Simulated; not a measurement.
# CH6AlGaSn: results and run times by method

CH6AlGaSn has 10 atoms, and is taken here as neutral and with spin multiplicity 1. A run at the CCSD(T)/def2-SVP level (120 basis functions) finished in 24 s, on 2 threads of an Arm Neoverse V1.

Neighbour distances include: Ga–Sn 3.23 Å, Al–Sn 2.95 Å, Sn–C 2.24 Å, Ga–Al 2.95 Å. Single points, computed with an electronic-structure code. Settings: core potential. Each one ran with 2 threads of an Arm Neoverse V1.

| Method | Basis | Energy (hartree) | Correlation energy (hartree) | HOMO–LUMO gap (eV) | Dipole (D) | Wall time | Notes |
| --- | --- | --- | --- | --- | --- | --- | --- |
| PBE0 | def2-TZVPD (244 functions) | −2422.90197 | – | 4.14 | 1.27 | 18 s | also forces |
| MP2 | def2-TZVPP (255 functions) | −2420.69355 | −0.81890 | – | – | 13 s | 19 frozen orbitals |
| CCSD(T) | def2-SVP (120 functions) | −2420.08551 | −0.59990 | – | – | 24 s | 19 frozen orbitals |

No ratio to PBE0/def2-TZVPD is drawn for MP2/def2-TZVPP or CCSD(T)/def2-SVP, since the runs differ in settings.

The CCSD(T)/def2-SVP run was launched with `dft run input.yaml --threads 2 --pin off --max-ram 4350MiB --events-out events.jsonl --progress --plain --runs-dir runs`.

Each time is the wall time of a single run on a host shared with other jobs, which makes it rough. The program was a development build of December 2026, and later builds may differ in speed. Unless noted, its times include a search for a lower state from other starts. Results belong to these settings; their convergence is not shown here.
